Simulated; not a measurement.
# What MP2 and CCSD(T) cost for AlSiNH2ClF

AlSiNH2ClF (SMILES [F][Al]([Cl])[NH][SiH]) has 7 atoms, and is taken here as neutral and with spin multiplicity 1. A run at the CCSD(T)/def2-SVP level (92 basis functions) needed 15 s, on 1 thread of an Intel Xeon at 2.5 GHz (Skylake/Cascade Lake). Every run below took under a minute.

Neighbour distances include: Al–Cl 2.09 Å, Al–F 1.65 Å, Si–N 1.75 Å, Al–N 1.80 Å. Single points, run with an electronic-structure code. Each one ran with 1 thread of an Intel Xeon at 2.5 GHz (Skylake/Cascade Lake).

| Method | Basis | Energy (hartree) | Correlation energy (hartree) | Wall time | Notes |
| --- | --- | --- | --- | --- | --- |
| MP2 | def2-TZVPP (216 functions) | −1146.50075 | −0.81770 | 22 s | 17 frozen orbitals |
| CCSD(T) | def2-SVP (92 functions) | −1145.81593 | −0.67511 | 15 s | 17 frozen orbitals |

No cost ratio is given, since the runs differ in settings.

The CCSD(T)/def2-SVP run was launched with `dft run input.yaml --threads 1 --pin off --max-ram 2610MiB --events-out events.jsonl --progress --plain --runs-dir runs`.

Times are wall-clock times, each measured once on a shared host, where other jobs can slow it. The program was a development build of December 2026, and later builds may differ in speed. Unless noted, its times include a search for a lower state from other starts. Results belong to these settings; their convergence is not shown here.
